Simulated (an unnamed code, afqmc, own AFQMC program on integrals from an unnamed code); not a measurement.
# Timings for AlBGeH: PBE, CCSDT(Q) and more

AlBGeH has 4 atoms, and is taken here as neutral and with spin multiplicity 4, which need not be its ground state. A run at the CCSDT(Q)/cc-pVDZ level (64 basis functions) needed 29 s in the unnamed code, on 1 thread of an Intel Xeon 6975P-C (Granite Rapids).

Neighbour distances: Al–Ge 2.45 Å, B–Ge 2.07 Å, Al–B 2.20 Å, Al–H 1.59 Å. The geometry need not be a minimum. Single points, computed with the unnamed code.

| Method | Basis | Energy (hartree) | Correlation energy (hartree) | Wall time | Hardware | Notes |
| --- | --- | --- | --- | --- | --- | --- |
| BLYP | cc-pVDZ (64 functions) | −2344.73910 | – | 3.8 s | 1 thread, Intel Xeon 6975P-C (Granite Rapids) | unrestricted |
| PBE | cc-pVDZ (64 functions) | −2344.20286 | – | 4.1 s | 1 thread, Intel Xeon 6975P-C (Granite Rapids) | unrestricted |
| r²SCAN | cc-pVDZ (64 functions) | −2344.64002 | – | 10 s | 1 thread, Intel Xeon 6975P-C (Granite Rapids) | unrestricted |
| HF | cc-pVDZ (64 functions) | −2342.38201 | – | 2.3 s | 1 thread, Intel Xeon 6975P-C (Granite Rapids) | unrestricted |
| B3LYP | cc-pVDZ (64 functions) | −2344.75701 | – | 2.2 s | 1 thread, Intel Xeon 6975P-C (Granite Rapids) | unrestricted |
| PBE0 | cc-pVDZ (64 functions) | −2344.28237 | – | 2.3 s | 1 thread, Intel Xeon 6975P-C (Granite Rapids) | unrestricted |
| ωB97M-V | cc-pVDZ (64 functions) | −2344.54201 | – | 8.5 s | 1 thread, Intel Xeon 6975P-C (Granite Rapids) | unrestricted |
| B2PLYP | cc-pVDZ (64 functions) | −2344.11922 | – | 2.7 s | 1 thread, Intel Xeon 6975P-C (Granite Rapids) | 20 frozen orbitals; unrestricted |
| MP2 | 6-31G (53 functions) | −2359.91581 | −0.10988 | 2.3 s | 1 thread, Intel Xeon at 2.6 GHz | 20 frozen orbitals; unrestricted; scalar-relativistic |
| RPA@PBE | cc-pVDZ (64 functions) | −2342.71450 | −0.36523 | 7.5 s | 1 thread, Intel Xeon 6975P-C (Granite Rapids) | 20 frozen orbitals; unrestricted |
| MRCISD+Q(5,5) | cc-pVDZ (64 functions) | −2342.60386 | – | 10 s | 1 thread, Intel Xeon 6975P-C (Granite Rapids) | frozen core; restricted open-shell |
| BCCD | cc-pVDZ (64 functions) | −2342.59664 | −0.21463 | 8.0 s | 1 thread, Intel Xeon 6975P-C (Granite Rapids) | 20 frozen orbitals; unrestricted |
| CCSD(T) | cc-pVDZ (64 functions) | −2342.62794 | −0.24593 | 9.5 s | 1 thread, Intel Xeon 6975P-C (Granite Rapids) | 15 frozen orbitals; unrestricted |
| CCSDT | 6-31G (53 functions) | −2342.17386 | −0.15193 | 69 s | 1 thread, Intel Xeon 6975P-C (Granite Rapids) | 20 frozen orbitals; restricted open-shell; also forces |
| CCSDT(Q) | cc-pVDZ (64 functions) | −2342.61178 | −0.22976 | 29 s | 1 thread, Intel Xeon 6975P-C (Granite Rapids) | 20 frozen orbitals; unrestricted |

No ratio to PBE/cc-pVDZ is drawn for the higher levels, because of different hardware or settings or searches for a lower state.

The geometry is the same as above. Single point, computed with afqmc (an in-house AFQMC program). Settings: cc-pVDZ (64 functions); unrestricted; 11 correlated electrons; integrals made beforehand. AFQMC/HF (phaseless, with the HF trial state; statistical error 1.93 millihartree) result: energy −2342.60759 hartree.

The CCSDT(Q)/cc-pVDZ run was launched with `dft run in.yaml --threads 1 --pin off --events-out ev --progress --plain --max-ram 1382MiB`.

Times are wall-clock times, each measured once on a host shared with other jobs, which makes it rough. The times of the unnamed code are those of a development build of December 2026. Unless noted, its times include a search for a lower state from other starts. The results hold for the settings shown, and need not be converged.
